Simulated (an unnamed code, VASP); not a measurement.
# The cost of calculations on Si33C32

The system is a supercell of composition Si33C32 with a charge of −2 per cell. A run at the HSE06 level (65 atoms, 1×1×1 shifted k mesh) finished in 18 s in the unnamed code, on one NVIDIA H100 GPU and 2 threads of an AMD EPYC 7R13 (Zen 3).

Cell: 65 atoms, edges of 8.714 Å, angles of 90°, 10.18 Å³ per atom. Single point with forces, populations and analysis of states, computed with the unnamed code. Settings: plane waves to 420 eV with PAW; a 1×1×1 shifted k mesh; no spin polarisation; symmetry off. HSE06 took 18 s on one NVIDIA H100 GPU and 2 threads of an AMD EPYC 7R13 (Zen 3). Result: largest force 0.262 eV/Å.

At one k point in this cell, the results of HSE06 may be off.

The cell is the same as above. Single point with forces, stress, populations and fields on a grid, computed with VASP 6.6.1. Settings: plane waves to 520 eV with PAW (C, Si); a 1×1×1 shifted k mesh; spin-polarised; symmetry off; PBEsol. Result: largest force 0.168 eV/Å.

The HSE06 run was launched with `dft run in.yaml --threads 2 --pin off --max-ram 20900MiB --runs-dir r --events-out ev --progress --plain --backend cuda --devices 0, --max-vram 18GiB`.

Each time is the wall time of a single run on a host shared with other jobs, which makes it rough. Other jobs may have used the GPU too. The times of the unnamed code are those of a development build of December 2026. The 1×1×1 mesh is coarse, and a denser one would cost more. Results belong to these settings; their convergence is not shown here.
